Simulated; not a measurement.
# The cost of calculations on Si3H5Br

Si3H5Br (SMILES Br[SiH]1[SiH2][SiH2]1) has 9 atoms, and is taken here as neutral and with spin multiplicity 1. A run at the CCSD(T)/def2-SVP level (111 basis functions) needed 6.9 s, on 2 threads of an Arm Neoverse V2. Every run below took under ten seconds.

Neighbour distances: Si–Br 2.23 Å, Si–Si 2.33 to 2.35 Å, Si–H 1.49 Å. Single points, run with an electronic-structure code. Each run used 2 threads of an Arm Neoverse V2.
- PBE0 (def2-TZVPD, 231 functions; also forces): 9.6 s; energy −3445.00930 hartree, HOMO–LUMO gap 5.08 eV, dipole 1.39 D
- MP2 (def2-TZVPP, 244 functions; 24 frozen orbitals): 5.4 s; energy −3442.78747 hartree, correlation energy −0.63476 hartree
- CCSD(T) (def2-SVP, 111 functions; 24 frozen orbitals): 6.9 s; energy −3442.11737 hartree, correlation energy −0.58825 hartree

No ratio to PBE0/def2-TZVPD is drawn for MP2/def2-TZVPP or CCSD(T)/def2-SVP, since the runs differ in settings.

Another geometry was used too. Neighbour distances: Si–Br 2.30 Å, Si–Si 2.36 to 2.37 Å, Si–H 1.47 Å. Single point, run with an electronic-structure code. Settings: def2-SVP (111 functions); no search from other starts. r²SCAN-D4 took 1.9 s on 2 threads of an Arm Neoverse V2. Result: energy −3444.96415 hartree.

The CCSD(T)/def2-SVP run was launched with `dft run input.yaml --threads 2 --pin off --max-ram 4350MiB --events-out events.jsonl --progress --plain --runs-dir runs`.

Each time is the wall time of a single run on a host shared with other jobs, which makes it rough. The times of the program are those of a development build of December 2026. Unless noted, its times include a search for a lower state from other starts. Results belong to these settings; their convergence is not shown here.
